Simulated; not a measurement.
# What PBE and PBE0 cost for Li8S4

Li8S4 has 12 atoms, and is taken here with a charge of −1 and with spin multiplicity 2. A run at the PBE0-D4/def2-TZVPD level (320 basis functions) took 55 s, on 4 threads of an Intel Xeon Platinum 8259CL (Cascade Lake). Every run below took under a minute.

Neighbour distances: Li–S 2.29 to 2.51 Å, Li–Li 2.27 to 2.66 Å. Single points, run with an electronic-structure code. Settings: def2-TZVPD (320 functions); unrestricted; no search from other starts. Hardware for each run: 4 threads of an Intel Xeon Platinum 8259CL (Cascade Lake).

| Method | Energy (hartree) | Wall time | Notes |
| --- | --- | --- | --- |
| PBE-D4 | −1652.76473 | 18 s | started from an earlier run |
| r²SCAN-D4 | −1653.48813 | 35 s | started from an earlier run |
| PBE0-D4 | −1652.92841 | 55 s |  |

No ratio to PBE-D4 is drawn for r²SCAN-D4 or PBE0-D4, because of different settings or a start from an earlier run. The highest filled level lies above zero in at least one run, where the extra charge is then held only by the finite basis.

The PBE0-D4 run was launched with `dft run in.yaml --threads 4 --pin off --events-out ev --progress --plain --max-ram 8704MiB`.

Each time is the wall time of a single run on a shared host, where other jobs can slow it. The times of the program are those of a development build of December 2026. Results belong to these settings; their convergence is not shown here.
